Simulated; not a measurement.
# Si2H3SO at 2 levels of theory: results, times and hardware

Si2H3SO (SMILES O=[SiH][SiH2][S]) has 7 atoms, and is taken here as neutral and with spin multiplicity 2. A run at the r²SCAN-D4/def2-SVP level (83 basis functions) finished in 3.3 s, on 2 threads of an Arm Neoverse V1.

Neighbour distances: Si–S 2.05 Å, Si–Si 2.35 Å, Si–O 1.50 Å, Si–H 1.46 to 1.47 Å. Single points, computed with an electronic-structure code. Settings: unrestricted. Hardware for each run: 2 threads of an Arm Neoverse V1.

| Method | Basis | Energy (hartree) | Wall time | Notes |
| --- | --- | --- | --- | --- |
| r²SCAN-D4 | def2-SVP (83 functions) | −1053.69471 | 3.3 s | no search from other starts |
| HF | STO-3G (35 functions) | −1039.90986 | 1.3 s |  |

No ratio is drawn from the two times, since the runs differ in settings. ⟨S²⟩ of the unrestricted determinant reaches 1.29, against 0.75 for a pure spin state.

The r²SCAN-D4/def2-SVP run was launched with `dft run input.yaml --threads 2 --pin off --max-ram 4350MiB --events-out events.jsonl --progress --plain --runs-dir runs`.

Each time is the wall time of a single run on a shared host, where other jobs can slow it. The times of the program are those of a development build of December 2026. Unless noted, its times include a search for a lower state from other starts. Results belong to these settings; their convergence is not shown here.
